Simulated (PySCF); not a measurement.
# C4H12V: results and run times by method

C4H12V has 17 atoms, and is taken here with a charge of +1 and with spin multiplicity 1. An NMR calculation at the PBE0/pcSseg-1 level (173 basis functions) needed 40 s in PySCF, on 1 thread of an Intel Xeon at 2.7 GHz. Every run below took under a minute.

Neighbour distances: V–C 1.94 Å, C–H 1.10 Å. NMR calculations with field gradients and a triplet excitation, run with PySCF 2.14.0 (with in-house routines). Settings: density fitting. Each one ran with 1 thread of an Intel Xeon at 2.7 GHz.

| Method | Basis | Mean C shielding (ppm) | Mean H shielding (ppm) | HOMO–LUMO gap (eV) | Wall time | Notes |
| --- | --- | --- | --- | --- | --- | --- |
| PBE0 | pcSseg-1 (173 functions) | 52.5 | 26.38 | 5.63 | 40 s |  |
| WP04 | def2-SVP (147 functions) | 68.5 | 27.06 | 4.06 | 34 s | continuum solvent, acetonitrile |

No cost ratio is given, since the runs differ in settings.

Each time is the wall time of a single run on a host shared with other jobs, which makes it rough. Results belong to these settings; their convergence is not shown here.
